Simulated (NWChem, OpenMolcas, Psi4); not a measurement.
# What PBE and CCSD cost for C3H5NO

C3H5NO has 10 atoms, and is taken here with a charge of +1 and with spin multiplicity 2. A run at the CCSD/cc-pVDZ level (95 basis functions) finished in 3.2 min in Psi4, on 1 thread of an Intel Xeon Platinum 8259CL (Cascade Lake).

Neighbour distances: C–O 1.40 to 1.41 Å, C–N 1.15 Å, C–C 1.46 Å, C–H 1.09 to 1.10 Å. Single points, computed with Psi4 1.11. Settings: cc-pVDZ (95 functions); unrestricted.

| Method | Energy (hartree) | Correlation energy (hartree) | Wall time | Hardware | Notes |
| --- | --- | --- | --- | --- | --- |
| PBE | −246.59843 | – | 38 s | 1 thread, Intel Xeon 6975P-C (Granite Rapids) |  |
| TPSS | −246.94058 | – | 85 s | 1 thread, Intel Xeon 6975P-C (Granite Rapids) |  |
| r²SCAN | −246.75238 | – | 2.6 min | 1 thread, AMD EPYC 7R43 (Zen 3) | also forces |
| HF | −245.45316 | – | 11 s | 1 thread, Intel Xeon 6975P-C (Granite Rapids) | also forces |
| HSE06 | −246.62096 | – | 2.3 min | 1 thread, Intel Xeon Platinum 8259CL (Cascade Lake) |  |
| M06-2X | −246.77752 | – | 75 s | 1 thread, Intel Xeon 6975P-C (Granite Rapids) |  |
| PBE0 | −246.59953 | – | 59 s | 1 thread, AMD EPYC 7R43 (Zen 3) |  |
| B2PLYP | −246.63686 | – | 47 s | 1 thread, Intel Xeon Platinum 8375C (Ice Lake) | 5 frozen orbitals; density fitting for correlation |
| MP2 | −246.15060 | −0.69744 | 9.6 s | 1 thread, Intel Xeon 6975P-C (Granite Rapids) | 5 frozen orbitals |
| MP3 | −246.18201 | −0.72885 | 31 s | 1 thread, AMD EPYC 7R13 (Zen 3) | 5 frozen orbitals |
| CCSD | −246.20051 | −0.74735 | 3.2 min | 1 thread, Intel Xeon Platinum 8259CL (Cascade Lake) | 5 frozen orbitals |

At the same numerical settings on the same kind of machine, M06-2X took about 0.89 times as long as TPSS. A ratio under one can come from fewer iterations or a quieter host. No ratio to TPSS is drawn for the other higher levels, since the runs differ in hardware or settings. MP2 gives 93 % of the correlation energy of CCSD.

The geometry is the same as above. Single points, run with NWChem 7.3.0. Settings: cc-pVDZ (95 functions); unrestricted.

| Method | Energy (hartree) | Correlation energy (hartree) | Hardware | Notes |
| --- | --- | --- | --- | --- |
| PBE | −246.59843 | – | 1 thread, Intel Xeon Platinum 8488C (Sapphire Rapids) |  |
| r²SCAN | −246.75233 | – | 1 thread, Intel Xeon Platinum 8375C (Ice Lake) |  |
| HF | −245.45316 | – | 1 thread, AMD EPYC 9R14 (Zen 4) |  |
| PBE0 | −246.59953 | – | 1 thread, Intel Xeon Platinum 8375C (Ice Lake) |  |
| B2PLYP | −246.63684 | – | 1 thread, Intel Xeon Platinum 8375C (Ice Lake) | 5 frozen orbitals |
| MP2 | −246.15060 | −0.69744 | 1 thread, AMD EPYC 9R14 (Zen 4) | 5 frozen orbitals |

The geometry is the same as above. Single points, computed with OpenMolcas 26.06. Settings: cc-pVDZ (95 functions); unrestricted. Each run used 1 thread of an Intel Xeon Platinum 8488C (Sapphire Rapids).

| Method | Energy (hartree) |
| --- | --- |
| PBE | −246.59843 |
| r²SCAN | −246.75236 |
| HF | −245.45316 |
| B3LYP | −246.88608 |

The CCSD run was launched with `psi4 -i calc.inp -o calc.out -n 1`.

Each time is the wall time of a single run on a host shared with other jobs, which makes it rough. Results belong to these settings; their convergence is not shown here.
